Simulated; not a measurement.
# How long does r²SCAN take for ZnSiPH2?

ZnSiPH2 has 5 atoms, and is taken here as neutral and with spin multiplicity 2. A run at the r²SCAN-D4/def2-SVP level (77 basis functions) finished in 6.3 s, on 1 thread of an Arm Neoverse V1.

Neighbour distances: Zn–P 2.85 Å, Zn–Si 2.39 Å, Si–P 2.25 Å, P–H 1.38 to 1.39 Å. Single points, computed with an electronic-structure code. Settings: unrestricted. Each one ran with 1 thread of an Arm Neoverse V1.

| Method | Basis | Energy (hartree) | Wall time | Notes |
| --- | --- | --- | --- | --- |
| r²SCAN-D4 | def2-SVP (77 functions) | −2410.84005 | 6.3 s | no search from other starts |
| HF | STO-3G (38 functions) | −2381.07470 | 16 s |  |

No ratio is drawn from the two times, since the runs differ in settings. ⟨S²⟩ of the unrestricted determinant reaches 1.87, against 0.75 for a pure spin state.

The r²SCAN-D4/def2-SVP run was launched with `dft run input.yaml --threads 1 --pin off --max-ram 2610MiB --events-out events.jsonl --progress --plain --runs-dir runs`.

Times are wall-clock times, each measured once on a host shared with other jobs, which makes it rough. The program was a development build of December 2026, and later builds may differ in speed. Unless noted, its times include a search for a lower state from other starts. Results belong to these settings; their convergence is not shown here.
